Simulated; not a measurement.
# How long does r²SCAN take for GaBGeSiH4?

GaBGeSiH4 has 8 atoms, and is taken here as neutral and with spin multiplicity 1. A run at the r²SCAN-D4/def2-SVP level (116 basis functions) took 1.3 s, on 2 threads of an Intel Xeon 6975P-C (Granite Rapids). Every run below took under ten seconds.

Neighbour distances include: Ge–Si 2.43 Å, Ga–Si 2.66 Å, B–Ge 2.02 Å, Si–H 1.50 Å. No bond of normal length joins GaBGeSiH3 and H, which come within 2.04 Å. Single points, computed with an electronic-structure code. Hardware for each run: 2 threads of an Intel Xeon 6975P-C (Granite Rapids).

| Method | Basis | Energy (hartree) | HOMO–LUMO gap (eV) | Wall time | Notes |
| --- | --- | --- | --- | --- | --- |
| r²SCAN-D4 | def2-SVP (116 functions) | −4317.82862 | 1.71 | 1.3 s | no search from other starts |
| HF | STO-3G (54 functions) | −4264.68559 | – | 1.2 s |  |

No cost ratio is given, since the runs differ in settings.

The r²SCAN-D4/def2-SVP run was launched with `dft run input.yaml --threads 2 --pin off --max-ram 4350MiB --events-out events.jsonl --progress --plain --runs-dir runs`.

Each time is the wall time of a single run on a shared host, where other jobs can slow it. The program was a development build of December 2026, and later builds may differ in speed. Unless noted, its times include a search for a lower state from other starts. The results hold for the settings shown, and need not be converged.
